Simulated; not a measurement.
C4H11AlSi: results and run times by method

C4H11AlSi has 17 atoms, and is taken here as neutral and with spin multiplicity 1. A run at the CCSD(T)/def2-SVP level (147 basis functions) took 57 s, on 2 threads of an Intel Xeon at 2.5 GHz (Skylake/Cascade Lake). Every run below took under a minute.

Neighbour distances include: Si–C 1.87 Å, Al–C 1.96 to 2.24 Å, C–C 1.37 to 1.47 Å, Si–H 1.49 to 1.50 Å. Single points, run with an electronic-structure code. Each one ran with 2 threads of an Intel Xeon at 2.5 GHz (Skylake/Cascade Lake).

Method   Basis                       Energy (hartree)  Correlation energy (hartree)  Wall time  Notes
MP2      def2-TZVPP (362 functions)  −689.67420        −0.89507                      40 s       14 frozen orbitals
CCSD(T)  def2-SVP (147 functions)    −689.25638        −0.83634                      57 s       14 frozen orbitals

No ratio is drawn from the two times, since the runs differ in settings.

The CCSD(T)/def2-SVP run was launched with:
    dft run input.yaml --threads 2 --pin off --max-ram 5220MiB --events-out events.jsonl --progress --plain --runs-dir runs

Times are wall-clock times, each measured once on a shared host, where other jobs can slow it. The times of the program are those of a development build of December 2026. Unless noted, its times include a search for a lower state from other starts. The results hold for the settings shown, and need not be converged.
